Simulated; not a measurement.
# Al4Sb5 at 3 levels of theory: results, times and hardware

Al4Sb5 has 9 atoms, and is taken here with a charge of −1 and with spin multiplicity 3, which need not be its ground state. A run at the PBE0-D4/def2-SVP level (202 basis functions) needed 91 s, on 4 threads of an Arm Neoverse N1. Every run below took under five minutes.

Neighbour distances: Sb–Sb 2.99 Å, Al–Sb 2.59 to 2.82 Å, Al–Al 2.63 to 2.80 Å. Single points, computed with an electronic-structure code. Settings: def2-SVP (202 functions); unrestricted; no search from other starts; core potential. Each one ran with 4 threads of an Arm Neoverse N1.

| Method | Energy (hartree) | Wall time | Notes |
| --- | --- | --- | --- |
| PBE-D4 | −2170.48837 | 65 s | started from an earlier run |
| BHLYP-D4 | −2170.66208 | 79 s | started from an earlier run |
| PBE0-D4 | −2170.61832 | 91 s |  |

No ratio to PBE-D4 is drawn for BHLYP-D4 or PBE0-D4, because of different settings or a start from an earlier run. The highest filled level lies above zero in at least one run, where the extra charge is then held only by the finite basis.

The PBE0-D4 run was launched with `dft run in.yaml --threads 4 --pin off --events-out ev --progress --plain --max-ram 6963MiB`.

Each time is the wall time of a single run on a shared host, where other jobs can slow it. The program was a development build of December 2026, and later builds may differ in speed. Results belong to these settings; their convergence is not shown here.
